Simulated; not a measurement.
# Ba8Zr8ZnO24: results and run times by method

The system is a supercell of composition Ba8Zr8ZnO24. A run at the HSE06 level (41 atoms, 1×1×1 shifted k mesh) finished in 58 s, on 8 threads of an Intel Xeon 6975P-C (Granite Rapids). Every run below took under a minute.

Cell: 41 atoms, edges of 8.362 Å, angles of 90°, 14.26 Å³ per atom. Single points with forces, populations and analysis of states, run with an electronic-structure code. Settings: a 1×1×1 shifted k mesh; no spin polarisation; symmetry off. Each one ran with 8 threads of an Intel Xeon 6975P-C (Granite Rapids).

| Method | Basis | Gap (eV) | Largest force (eV/Å) | Wall time |
| --- | --- | --- | --- | --- |
| r²SCAN | PAW, 500 eV | 1.96 | 0.317 | 9.2 s |
| HSE06 | PAW, 420 eV | 2.57 | 0.206 | 58 s |

No ratio is drawn from the two times, since the runs differ in settings.

The HSE06 run was launched with `dft run in.yaml --threads 8 --pin off --max-ram 15200MiB --runs-dir r --events-out ev --progress --plain`.

Each time is the wall time of a single run on a host shared with other jobs, which makes it rough. The program was a development build of December 2026, and later builds may differ in speed. Gaps lie between the cell's highest filled and lowest empty level on the k mesh. The 1×1×1 mesh is coarse, and a denser one would cost more. Results belong to these settings; their convergence is not shown here.
